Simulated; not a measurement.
# Ta3N5: results and run times by method

The system is a periodic cell of composition Ta3N5. A run at the HSE06 level (64 atoms, 1×1×1 shifted k mesh) finished in 41 s, on one NVIDIA H100 GPU and 4 threads of an AMD EPYC 7R13 (Zen 3).

Cell: 64 atoms, space group Cmcm, edges of 7.755, 10.212 and 10.235 Å, angles of 90°, 12.67 Å³ per atom. Single points with forces and stress, run with an electronic-structure code. Settings: a 1×1×1 shifted k mesh; no spin polarisation. Hardware for each run: one NVIDIA H100 GPU and 4 threads of an AMD EPYC 7R13 (Zen 3).

| Method | Basis | Gap (eV) | Pressure (GPa) | Largest force (eV/Å) | Wall time |
| --- | --- | --- | --- | --- | --- |
| LDA | PAW (an earlier set), 420 eV | 2.16 | −5.1 | 0.134 | 5.0 s |
| r²SCAN | PAW (an earlier set), 500 eV | 2.57 | 2.1 | 0.187 | 6.3 s |
| HSE06 | PAW (an earlier set), 420 eV | 3.31 | 0.4 | 0.241 | 41 s |

No ratio to LDA is drawn for r²SCAN or HSE06, because of different settings or a GPU on a shared host. From LDA to HSE06 the gap goes from 2.16 to 3.31 eV.

Each time is the wall time of a single run on a host shared with other jobs, which makes it rough. Other jobs may have used the GPU too. The program was a development build of December 2026, and later builds may differ in speed. Gaps are read on the k mesh, which can miss the band edges. The 1×1×1 mesh is coarse, and a denser one would cost more. The results hold for the settings shown, and need not be converged.
